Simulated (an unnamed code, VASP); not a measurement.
# Li62MgO32 at 2 levels of theory: results, times and hardware

The system is a supercell of composition Li62MgO32. A relaxation of the atoms at the r²SCAN level (95 atoms, 1×1×1 k mesh) finished in 76 s in the unnamed code, on 4 threads of an Intel Xeon Platinum 8488C (Sapphire Rapids).

Starting cell: 95 atoms, edges of 9.145 Å, angles of 90°, 8.05 Å³ per atom. Relaxation of the atoms, computed with the unnamed code. Settings: plane waves to 500 eV with PAW; a 1×1×1 k mesh; no spin polarisation. r²SCAN took 76 s on 4 threads of an Intel Xeon Platinum 8488C (Sapphire Rapids). Result: gap 5.71 eV.

Another structure of this composition: 95 atoms, edges of 9.252 Å, angles of 90°, 8.34 Å³ per atom. Single point with forces and stress, computed with VASP 6.6.1. Settings: plane waves to 650 eV with PAW (Li_sv, Mg, O); a 1×1×1 k mesh; no spin polarisation. PBE result: gap 4.93 eV, pressure 0.3 GPa, largest force 0.026 eV/Å.

The r²SCAN run was launched with `dft run input.yaml --threads 4 --pin off --max-ram 14336MiB --backend cpu --events-out ev --progress --plain --runs-dir out`.

Times are wall-clock times, each measured once on a host shared with other jobs, which makes it rough. The unnamed code was a development build of December 2026, and later builds may differ in speed. Gaps lie between the cell's highest filled and lowest empty level on the k mesh. The results hold for the settings shown, and need not be converged.
